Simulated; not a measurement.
# Timings for B3SiHBr: HF and r²SCAN

B3SiHBr has 6 atoms, and is taken here as neutral and with spin multiplicity 2. A run at the r²SCAN-D4/def2-SVP level (97 basis functions) finished in 6.9 s, on 2 threads of an Arm Neoverse V1.

Neighbour distances: B–Br 1.87 Å, B–Si 1.86 Å, B–B 1.42 Å, B–H 1.18 Å. No bond of normal length joins BHBr and B2Si, which come within 3.13 Å. Single points, run with an electronic-structure code. Settings: unrestricted. Each one ran with 2 threads of an Arm Neoverse V1.
- r²SCAN-D4 (def2-SVP, 97 functions; no search from other starts): 6.9 s; energy −2937.93222 hartree
- HF (STO-3G, 43 functions): 5.1 s; energy −2903.62526 hartree

No cost ratio is given, since the runs differ in settings. ⟨S²⟩ of the unrestricted determinant reaches 2.52, against 0.75 for a pure spin state.

The r²SCAN-D4/def2-SVP run was launched with `dft run input.yaml --threads 2 --pin off --max-ram 4350MiB --events-out events.jsonl --progress --plain --runs-dir runs`.

Each time is the wall time of a single run on a host shared with other jobs, which makes it rough. The program was a development build of December 2026, and later builds may differ in speed. Unless noted, its times include a search for a lower state from other starts. The results hold for the settings shown, and need not be converged.
